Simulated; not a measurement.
# C2Cl4F2: results and run times by method

C2Cl4F2 has 8 atoms, and is taken here with a charge of +1 and with spin multiplicity 2. A run at the CCSD(T)/def2-TZVPP level (292 basis functions) needed 1.8 min, on one NVIDIA H100 GPU and 2 threads of an AMD EPYC 7R13 (Zen 3).

Neighbour distances: C–Cl 1.76 Å, C–F 1.33 Å, C–C 1.56 Å. Single points, run with an electronic-structure code. Settings: unrestricted. Hardware for each run: one NVIDIA H100 GPU and 2 threads of an AMD EPYC 7R13 (Zen 3).

| Method | Basis | Energy (hartree) | Correlation energy (hartree) | Wall time | Notes |
| --- | --- | --- | --- | --- | --- |
| PBE-D4 | def2-TZVPP (292 functions) | −2115.46212 | – | 28 s |  |
| r²SCAN-D4 | def2-TZVPP (292 functions) | −2116.22217 | – | 29 s |  |
| B3LYP-D4 | def2-TZVPP (292 functions) | −2116.51319 | – | 36 s |  |
| PBE0-D4 | def2-TZVPP (292 functions) | −2115.57686 | – | 32 s |  |
| ωB97M-V | def2-TZVPP (292 functions) | −2116.28287 | – | 19 s |  |
| B2PLYP | def2-TZVPP (292 functions) | −2115.74929 | – | 27 s | 24 frozen orbitals |
| MP2 | def2-QZVPP (508 functions) | −2114.08008 | −1.68966 | 43 s | 24 frozen orbitals |
| CCSD(T) | def2-TZVPP (292 functions) | −2114.01442 | −1.68700 | 1.8 min | 24 frozen orbitals |

No ratio to PBE-D4/def2-TZVPP is drawn for the higher levels, because of different settings or searches for a lower state. The T1 diagnostic reaches 0.047, so coupled cluster is less dependable here than usual.

The CCSD(T)/def2-TZVPP run was launched with `dft run in.yaml --threads 2 --pin off --events-out ev --progress --plain --max-ram 32768MiB --backend cuda --devices 0, --max-vram 18GiB`.

Each time is the wall time of a single run on a shared host, where other jobs can slow it. Other jobs may have used the GPU too. The program was a development build of December 2026, and later builds may differ in speed. Unless noted, its times include a search for a lower state from other starts. The results hold for the settings shown, and need not be converged.
